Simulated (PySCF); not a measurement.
# How long does PBE0 take for CuAs2NH4F12?

CuAs2NH4F12 has 20 atoms, and is taken here as neutral and with spin multiplicity 1. An NMR calculation at the PBE0/pcSseg-1 level (368 basis functions) needed 2.9 min in PySCF, on 1 thread of an Intel Xeon 6975P-C (Granite Rapids).

Neighbour distances: Cu–As 2.60 to 2.62 Å, As–F 1.70 to 1.85 Å, Cu–F 1.93 to 2.22 Å, N–H 1.02 to 1.03 Å. No bond of normal length joins NH4 and CuAs2F12, which come within 2.05 Å. NMR calculations, computed with PySCF 2.14.0 (with in-house routines). Settings: density fitting. Hardware for each run: 1 thread of an Intel Xeon 6975P-C (Granite Rapids).

| Method | Basis | Mean H shielding (ppm) | HOMO–LUMO gap (eV) | Wall time | Notes |
| --- | --- | --- | --- | --- | --- |
| PBE0 | pcSseg-1 (368 functions) | 25.54 | 4.69 | 2.9 min | also field gradients |
| ωB97X-D | pcSseg-0 (202 functions) | 28.34 | 6.82 | 87 s |  |

No cost ratio is given, since the runs differ in settings.

Each time is the wall time of a single run on a shared host, where other jobs can slow it. The results hold for the settings shown, and need not be converged.
